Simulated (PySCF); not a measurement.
# Timings for C6H12Si: BHandHLYP and PBE0

C6H12Si (SMILES [SiH3]C1C=CCCC1) has 19 atoms, and is taken here as neutral and with spin multiplicity 1. An NMR calculation at the PBE0/pcSseg-1 level (186 basis functions) finished in 72 s in PySCF, on 1 thread of an Intel Xeon at 2.5 GHz. Every run below took under five minutes.

Neighbour distances: Si–C 1.91 Å, C–C 1.32 to 1.53 Å, Si–H 1.46 Å, C–H 1.08 to 1.10 Å. NMR calculation, run with PySCF 2.14.0 (with in-house routines). Settings: pcSseg-1 (186 functions); density fitting. PBE0 took 72 s on 1 thread of an Intel Xeon at 2.5 GHz. Result: mean C shielding 123.5 ppm, mean H shielding 28.71 ppm, HOMO–LUMO gap 7.30 eV.

Another geometry was used too. Neighbour distances: Si–C 1.91 Å, C–C 1.33 to 1.55 Å, Si–H 1.45 Å, C–H 1.09 to 1.11 Å. NMR calculation, run with PySCF 2.14.0 (with in-house routines). Settings: pcSseg-1 (186 functions); density fitting; continuum solvent, acetonitrile. BHandHLYP took 75 s on 1 thread of an Intel Xeon at 2.5 GHz. Result: mean C shielding 122.4 ppm, mean H shielding 28.93 ppm, HOMO–LUMO gap 9.35 eV.

Times are wall-clock times, each measured once on a shared host, where other jobs can slow it. The results hold for the settings shown, and need not be converged.
